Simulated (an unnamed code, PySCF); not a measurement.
# What CCSD(T) cost for C6H8N2

C6H8N2 (SMILES [H]N=C(CC#N)C1CC1) has 16 atoms, and is taken here as neutral and with spin multiplicity 1. A run at the CCSD(T)/def2-SVP level (152 basis functions) took 2.0 min in the unnamed code, on 2 threads of an Intel Xeon at 2.5 GHz (Skylake/Cascade Lake).

Neighbour distances: C–N 1.14 to 1.26 Å, C–C 1.44 to 1.53 Å, N–H 1.02 Å, C–H 1.08 to 1.09 Å. NMR calculations, run with PySCF 2.14.0 (with in-house routines). Settings: density fitting. Each run used 1 thread of an Arm Neoverse V1.

| Method | Basis | Mean C shielding (ppm) | Mean H shielding (ppm) | HOMO–LUMO gap (eV) | Notes |
| --- | --- | --- | --- | --- | --- |
| OPBE | 6-311G** (192 functions) | 129.0 | 28.99 | 4.82 | continuum solvent, dichloromethane |
| revPBE | ANO-RCC-VDZP (152 functions) | 126.0 | 28.97 | 4.72 | also field gradients and a triplet excitation |
| PBE0 | pcSseg-1 (176 functions) | 122.7 | 28.94 | 7.29 | also field gradients |

No ratio to OPBE/6-311G** is drawn for PBE0/pcSseg-1, since the runs differ in settings.

Another geometry was used too. Neighbour distances: C–N 1.17 to 1.28 Å, C–C 1.46 to 1.54 Å, N–H 1.03 Å, C–H 1.10 to 1.11 Å. Single points, computed with the unnamed code. Each run used 2 threads of an Intel Xeon at 2.5 GHz (Skylake/Cascade Lake).

| Method | Basis | Energy (hartree) | Correlation energy (hartree) | Wall time | Notes |
| --- | --- | --- | --- | --- | --- |
| MP2 | def2-TZVPP (360 functions) | −342.19959 | −1.36925 | 46 s | 8 frozen orbitals |
| CCSD(T) | def2-SVP (152 functions) | −341.67940 | −1.22987 | 2.0 min | 8 frozen orbitals |

No ratio is drawn from the two times, since the runs differ in settings.

Another geometry was used too. Neighbour distances: C–N 1.14 to 1.26 Å, C–C 1.44 to 1.52 Å, N–H 1.02 Å, C–H 1.08 to 1.09 Å. Single point, computed with the unnamed code. Settings: def2-SVP (152 functions); no search from other starts. r²SCAN-D4 took 6.3 s on 2 threads of an Intel Xeon at 2.5 GHz (Skylake/Cascade Lake). Result: energy −342.43686 hartree, HOMO–LUMO gap 5.16 eV.

The CCSD(T)/def2-SVP run was launched with `dft run input.yaml --threads 2 --pin off --max-ram 5220MiB --events-out events.jsonl --progress --plain --runs-dir runs`.

Times are wall-clock times, each measured once on a shared host, where other jobs can slow it. The times of the unnamed code are those of a development build of December 2026. Unless noted, its times include a search for a lower state from other starts. Results belong to these settings; their convergence is not shown here.
